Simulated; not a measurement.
# Timings for VSi15C16: PBE, HSE06 and more

The system is a supercell of composition VSi15C16. A run at the HSE06 level (32 atoms, 1×1×1 shifted k mesh) needed 20 s, on one NVIDIA H100 GPU and 2 threads of an AMD EPYC 7R13 (Zen 3), building on an earlier run. Every run below took under a minute.

Cell: 32 atoms, edges of 7.586 Å, angles of 109.5°, 10.50 Å³ per atom. Single points with forces, computed with an electronic-structure code. Settings: a 1×1×1 shifted k mesh; spin-polarised; total moment held. Hardware for each run: one NVIDIA H100 GPU and 2 threads of an AMD EPYC 7R13 (Zen 3).
- LDA (plane waves to 420 eV with PAW (an earlier set)): 2.3 s; no gap, largest force 0.246 eV/Å, net moment 1.00 μB
- PBE (plane waves to 550 eV with PAW (an earlier set)): 3.8 s; gap 0.15 eV, largest force 0.005 eV/Å, net moment 1.00 μB
- r²SCAN (plane waves to 500 eV with PAW (an earlier set)): 4.2 s; gap 0.65 eV, largest force 0.132 eV/Å, net moment 1.00 μB
- HSE06 (plane waves to 420 eV with PAW (an earlier set); started from an earlier run; also populations, field gradients and analysis of states): 20 s; largest force 0.055 eV/Å

No ratio to PBE is drawn for r²SCAN or HSE06, since the runs differ in settings. At one k point in this cell, the results of HSE06 may be off.

Times are wall-clock times, each measured once on a shared host, where other jobs can slow it. Other jobs may have used the GPU too. The times of the program are those of a development build of December 2026. With spin, its times can include a search for a lower state. Gaps lie between the cell's highest filled and lowest empty level on the k mesh. The 1×1×1 mesh is coarse, and a denser one would cost more. Some runs may not have reached the lowest state. Results belong to these settings; their convergence is not shown here.
